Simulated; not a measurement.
# The cost of calculations on NbSiH3

NbSiH3 has 5 atoms, and is taken here with a charge of +1 and with spin multiplicity 4, which need not be its ground state. A run at the CCSDT(Q)/def2-SVP level (64 basis functions) finished in 3.3 min, on 1 thread of an AMD EPYC 7B13 (Zen 3). Every run below took under five minutes.

Neighbour distances: Nb–Si 2.56 Å, Nb–H 2.16 Å, Si–H 1.47 to 1.53 Å. Single points, run with an electronic-structure code. Settings: def2-SVP (64 functions); core potential. Hardware for each run: 1 thread of an AMD EPYC 7B13 (Zen 3).

| Method | Energy (hartree) | Correlation energy (hartree) | Wall time | Notes |
| --- | --- | --- | --- | --- |
| BLYP | −347.70311 | – | 27 s | unrestricted |
| PBE | −347.60386 | – | 21 s | unrestricted |
| r²SCAN | −347.74932 | – | 35 s | unrestricted; also forces |
| HF | −346.62816 | – | 10 s | unrestricted |
| B3LYP | −347.78119 | – | 6.5 s | unrestricted |
| HSE06 | −347.60330 | – | 6.5 s | unrestricted |
| PBE0 | −347.61111 | – | 8.0 s | unrestricted; also forces |
| B2PLYP | −347.42973 | – | 32 s | 9 frozen orbitals; unrestricted |
| RPA@PBE | −346.93678 | −0.35895 | 26 s | 9 frozen orbitals; unrestricted |
| CCSD(T) | −346.81561 | −0.23221 | 66 s | 9 frozen orbitals; restricted open-shell; also forces |
| CCSDT(Q) | −346.82050 | −0.19234 | 3.3 min | 9 frozen orbitals; unrestricted |

No ratio to PBE is drawn for the higher levels, because of different settings or searches for a lower state. ⟨S²⟩ of the unrestricted determinant reaches 4.58, against 3.75 for a pure spin state. The T1 diagnostic reaches 0.083, so coupled cluster is less dependable here than usual.

The CCSDT(Q) run was launched with `dft run in.yaml --threads 1 --pin off --events-out ev --progress --plain --max-ram 2393MiB`.

Each time is the wall time of a single run on a host shared with other jobs, which makes it rough. The times of the program are those of a development build of December 2026. Unless noted, its times include a search for a lower state from other starts. Results belong to these settings; their convergence is not shown here.
